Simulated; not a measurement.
# The cost of calculations on Ca31MoF64

The system is a supercell of composition Ca31MoF64 with a charge of +4 per cell. A run at the HSE06 level (96 atoms, 1×1×1 shifted k mesh) took 32 s, on one NVIDIA GB200 GPU and 8 threads of an Arm Neoverse V2.

Cell: 96 atoms, edges of 10.843 Å, angles of 90°, 13.28 Å³ per atom. Single point with forces, populations and analysis of states, computed with an electronic-structure code. Settings: plane waves to 420 eV with PAW; a 1×1×1 shifted k mesh; no spin polarisation; symmetry off. HSE06 took 32 s on one NVIDIA GB200 GPU and 8 threads of an Arm Neoverse V2. Result: gap 2.58 eV, largest force 0.528 eV/Å.

The forces show that the atoms are well away from equilibrium.

Starting cell: 96 atoms, edges of 10.843 Å, angles of 90°, 13.28 Å³ per atom. Its atoms' positions may differ from those above. Relaxation of the atoms, run with an electronic-structure code. Further output: populations. Settings: plane waves to 420 eV with PAW; a 1×1×1 shifted k mesh; no spin polarisation; symmetry off. PBEsol took 14 s on one NVIDIA GB200 GPU and 8 threads of an Arm Neoverse V2. Result: gap 1.15 eV.

The HSE06 run was launched with `dft run in.yaml --threads 8 --pin off --max-ram 118750MiB --runs-dir r --events-out ev --progress --plain --backend cuda --devices 0, --max-vram 170GiB`.

Each time is the wall time of a single run on a shared host, where other jobs can slow it. Other jobs may have used the GPU too. The times of the program are those of a development build of December 2026. Gaps lie between the cell's highest filled and lowest empty level on the k mesh. The results hold for the settings shown, and need not be converged.
